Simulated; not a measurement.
BSi2NH7Cl: results and run times by method

BSi2NH7Cl (SMILES B[SiH2]N[SiH2]Cl) has 12 atoms, and is taken here as neutral and with spin multiplicity 1. A run at the r²SCAN-D4/def2-SVP level (117 basis functions) finished in 3.6 s, on 2 threads of an AMD EPYC 7R43 (Zen 3). Every run below took under ten seconds.

Neighbour distances include: Si–Cl 2.02 Å, Si–N 1.72 to 1.75 Å, B–Si 1.95 Å, Si–H 1.46 to 1.48 Å. Single points, computed with an electronic-structure code. Hardware for each run: 2 threads of an AMD EPYC 7R43 (Zen 3).

Method     Basis                     Energy (hartree)  HOMO–LUMO gap (eV)  Wall time  Notes
r²SCAN-D4  def2-SVP (117 functions)  −1122.51513       2.77                3.6 s      no search from other starts
HF         STO-3G (44 functions)     −1108.04553       –                   0.41 s

No ratio is drawn from the two times, since the runs differ in settings.

The r²SCAN-D4/def2-SVP run was launched with:
    dft run input.yaml --threads 2 --pin off --max-ram 5220MiB --events-out events.jsonl --progress --plain --runs-dir runs

Times are wall-clock times, each measured once on a host shared with other jobs, which makes it rough. The program was a development build of December 2026, and later builds may differ in speed. Unless noted, its times include a search for a lower state from other starts. The results hold for the settings shown, and need not be converged.
